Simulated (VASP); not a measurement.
# MgSnO4: results and run times by method

The system is a crystal of composition MgSnO4. A run at the r²SCAN level (6 atoms, 12×12×6 k mesh) took 9.2 min in VASP, with 1 MPI rank on an AMD EPYC (Zen 5). Every run below took under ten minutes.

Cell: 6 atoms, space group P6/mmm, edges of 3.627, 3.627 and 5.902 Å, angles of 90°, 90° and 120°, 11.20 Å³ per atom. Single points with forces and stress, run with VASP 6.6.1. Settings: a 12×12×6 k mesh; no spin polarisation.

| Method | Basis | Gap (eV) | Pressure (GPa) | Largest force (eV/Å) | Wall time | Hardware | Notes |
| --- | --- | --- | --- | --- | --- | --- | --- |
| PBE | PAW (Mg, O, Sn_d), 520 eV | none | −0.3 | 0.018 | 69 s | 1 MPI rank, AMD EPYC 9R45 (Zen 5) |  |
| r²SCAN | PAW (Mg, O, Sn_d), 660 eV | none | −4.9 | 0.112 | 9.2 min | 1 MPI rank, AMD EPYC (Zen 5) | also fields on a grid |

No ratio is drawn from the two times, since the runs differ in hardware and settings. The time of r²SCAN includes a first step with PBE, which took 2.3 min.

Each step of the r²SCAN run was launched with `mpirun -np 1 vasp_std > vasp.out`.

Times are wall-clock times, each measured once on a shared host, where other jobs can slow it. The results hold for the settings shown, and need not be converged.
